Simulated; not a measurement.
What r²SCAN and CCSD(T) cost for GaGeH3F2

GaGeH3F2 (SMILES [F][Ga]([F])[GeH3]) has 7 atoms, and is taken here as neutral and with spin multiplicity 1. A run at the CCSD(T)/def2-SVP level (107 basis functions) took 23 s, on 1 thread of an Intel Xeon at 2.7 GHz. Every run below took under a minute.

Neighbour distances: Ga–Ge 2.45 Å, Ga–F 1.76 Å, Ge–H 1.54 Å. Single points, computed with an electronic-structure code. Each run used 1 thread of an Intel Xeon at 2.7 GHz.

Method   Basis                       Energy (hartree)  Correlation energy (hartree)  HOMO–LUMO gap (eV)  Dipole (D)  Wall time  Notes
PBE0     def2-TZVPD (215 functions)  −4202.82885       –                             7.32                3.78        15 s       also forces
MP2      def2-TZVPP (200 functions)  −4200.41505       −0.98511                      –                   –           9.0 s      20 frozen orbitals
CCSD(T)  def2-SVP (107 functions)    −4199.49999       −0.83986                      –                   –           23 s       20 frozen orbitals

No ratio to PBE0/def2-TZVPD is drawn for MP2/def2-TZVPP or CCSD(T)/def2-SVP, since the runs differ in settings.

Another geometry was used too. Neighbour distances: Ga–Ge 2.42 Å, Ga–F 1.77 Å, Ge–H 1.50 Å. Single point, computed with an electronic-structure code. Settings: def2-SVP (107 functions); no search from other starts. r²SCAN-D4 took 2.3 s on 1 thread of an Intel Xeon at 2.7 GHz. Result: energy −4202.67648 hartree, HOMO–LUMO gap 5.88 eV.

The CCSD(T)/def2-SVP run was launched with:
    dft run input.yaml --threads 1 --pin off --max-ram 2610MiB --events-out events.jsonl --progress --plain --runs-dir runs

Times are wall-clock times, each measured once on a host shared with other jobs, which makes it rough. The times of the program are those of a development build of December 2026. Unless noted, its times include a search for a lower state from other starts. The results hold for the settings shown, and need not be converged.
